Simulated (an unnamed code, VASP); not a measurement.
Zn3S2O9: results and run times by method

The system is a periodic cell of composition Zn3S2O9. A run at the r²SCAN level (28 atoms, 4×4×3 k mesh) needed 11 min in VASP, on one NVIDIA H100 GPU and 4 MPI ranks on an AMD EPYC 7R13 (Zen 3).

Starting cell: 28 atoms, space group P2_1/m, edges of 7.365, 6.690 and 7.851 Å, angles of 90°, 117.2° and 90°, 12.29 Å³ per atom. Relaxation of the atoms, run with the unnamed code. Further output: populations and field gradients. Settings: plane waves to 420 eV with PAW; a 4×4×3 k mesh; no spin polarisation; PBE. Result: gap 3.56 eV.

Cell: 28 atoms, space group P2_1/m, edges of 7.365, 6.690 and 7.851 Å, angles of 90°, 117.2° and 90°, 12.29 Å³ per atom. Single point with forces, stress and field gradients, computed with VASP 6.6.1. Settings: plane waves to 580 eV with PAW (O, S, Zn); a 4×4×3 k mesh; no spin polarisation. r²SCAN took 11 min on one NVIDIA H100 GPU and 4 MPI ranks on an AMD EPYC 7R13 (Zen 3). Result: gap 4.08 eV, pressure −3.0 GPa, largest force 0.843 eV/Å.

The forces show that the atoms are well away from equilibrium. The time of r²SCAN includes a first step with PBE, which took 5.1 min. A busy host probably lengthened the run of r²SCAN.

Each step of the r²SCAN run was launched with:
    mpirun -np 4 vasp_std > vasp.out

Each time is the wall time of a single run on a shared host, where other jobs can slow it. Other jobs may have used the GPU too. Gaps are read on the k mesh, which can miss the band edges. Results belong to these settings; their convergence is not shown here.
